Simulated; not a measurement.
# C6H11Si: results and run times by method

C6H11Si (SMILES C=CC(=C)[Si+](C)C) has 18 atoms, and is taken here with a charge of +1 and with spin multiplicity 1. A run at the r²SCAN-D4/def2-SVP level (157 basis functions) finished in 1.9 s, on 4 threads of an AMD EPYC 7R43 (Zen 3). Every run below took under ten seconds.

Neighbour distances: Si–C 1.88 Å, C–C 1.33 to 1.46 Å, C–H 1.08 to 1.09 Å. Single points, run with an electronic-structure code. Each run used 4 threads of an AMD EPYC 7R43 (Zen 3).

| Method | Basis | Energy (hartree) | Wall time | Notes |
| --- | --- | --- | --- | --- |
| r²SCAN-D4 | def2-SVP (157 functions) | −524.00579 | 1.9 s | no search from other starts |
| HF | STO-3G (50 functions) | −516.21160 | 0.24 s |  |

No ratio is drawn from the two times, since the runs differ in settings.

The r²SCAN-D4/def2-SVP run was launched with `dft run input.yaml --threads 4 --pin off --max-ram 7830MiB --events-out events.jsonl --progress --plain --runs-dir runs`.

Each time is the wall time of a single run on a host shared with other jobs, which makes it rough. The times of the program are those of a development build of December 2026. Unless noted, its times include a search for a lower state from other starts. Results belong to these settings; their convergence is not shown here.
